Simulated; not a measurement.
The cost of calculations on CH2KLiSSe

CH2KLiSSe has 7 atoms, and is taken here as neutral and with spin multiplicity 1. A run at the r²SCAN-D4/def2-SVP level (107 basis functions) needed 5.1 s, on 2 threads of an Arm Neoverse V1.

Neighbour distances include: K–Se 2.78 Å, Li–Se 2.25 Å, C–S 1.61 Å, Li–S 2.47 Å. Single points, computed with an electronic-structure code. Each run used 2 threads of an Arm Neoverse V1.

Method     Basis                     Energy (hartree)  Wall time  Notes
r²SCAN-D4  def2-SVP (107 functions)  −3445.92964       5.1 s      no search from other starts
HF         STO-3G (52 functions)     −3405.79331       0.32 s

No cost ratio is given, since the runs differ in settings.

The r²SCAN-D4/def2-SVP run was launched with:
    dft run input.yaml --threads 2 --pin off --max-ram 4350MiB --events-out events.jsonl --progress --plain --runs-dir runs

Each time is the wall time of a single run on a host shared with other jobs, which makes it rough. The program was a development build of December 2026, and later builds may differ in speed. Unless noted, its times include a search for a lower state from other starts. The results hold for the settings shown, and need not be converged.
